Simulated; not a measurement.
# BGeH5O: results and run times by method

BGeH5O has 8 atoms, and is taken here with a charge of +1 and with spin multiplicity 2. A run at the HSE06-D3(BJ)/cc-pVTZ-DK level (173 basis functions) took 39 s, on 2 threads of an Arm Neoverse V1. Every run below took under a minute.

Neighbour distances include: Ge–O 1.87 Å, B–Ge 2.02 Å, Ge–H 1.55 to 1.56 Å, O–H 0.90 Å. The geometry need not be a minimum. Single point with forces, computed with an electronic-structure code. Settings: cc-pVTZ-DK (173 functions); unrestricted; density fitting. HSE06-D3(BJ) took 39 s on 2 threads of an Arm Neoverse V1. Result: energy −2201.18650 hartree.

Another geometry was used too. Neighbour distances include: Ge–O 1.72 Å, B–Ge 2.19 Å, Ge–H 1.49 to 1.53 Å, O–H 1.20 Å. The geometry need not be a minimum. Single point with forces, computed with an electronic-structure code. Settings: def2-mTZVP (94 functions); unrestricted. r²SCAN+rVV10 took 12 s on 2 threads of an Arm Neoverse V1. Result: energy −2179.53569 hartree.

The HSE06-D3(BJ)/cc-pVTZ-DK run was launched with `dft run in.yaml --threads 2 --pin off --events-out ev --progress --plain --max-ram 4352MiB`.

Times are wall-clock times, each measured once on a host shared with other jobs, which makes it rough. The program was a development build of December 2026, and later builds may differ in speed. Unless noted, its times include a search for a lower state from other starts. The results hold for the settings shown, and need not be converged.
